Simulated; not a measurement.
# The cost of calculations on C6H5BrO

C6H5BrO (SMILES C=Cc1ccoc1Br) has 13 atoms, and is taken here as neutral and with spin multiplicity 1. A run at the r²SCAN-D4/def2-SVP level (155 basis functions) needed 2.4 s, on 4 threads of an Arm Neoverse V1. Every run below took under ten seconds.

Neighbour distances: C–Br 1.87 Å, C–O 1.34 to 1.35 Å, C–C 1.33 to 1.45 Å, C–H 1.07 to 1.08 Å. Single points, computed with an electronic-structure code. Hardware for each run: 4 threads of an Arm Neoverse V1.
- r²SCAN-D4 (def2-SVP, 155 functions; no search from other starts): 2.4 s; energy −2880.25639 hartree
- HF (STO-3G, 58 functions): 0.26 s; energy −2845.78690 hartree

No ratio is drawn from the two times, since the runs differ in settings.

The r²SCAN-D4/def2-SVP run was launched with `dft run input.yaml --threads 4 --pin off --max-ram 7830MiB --events-out events.jsonl --progress --plain --runs-dir runs`.

Times are wall-clock times, each measured once on a host shared with other jobs, which makes it rough. The program was a development build of December 2026, and later builds may differ in speed. Unless noted, its times include a search for a lower state from other starts. The results hold for the settings shown, and need not be converged.
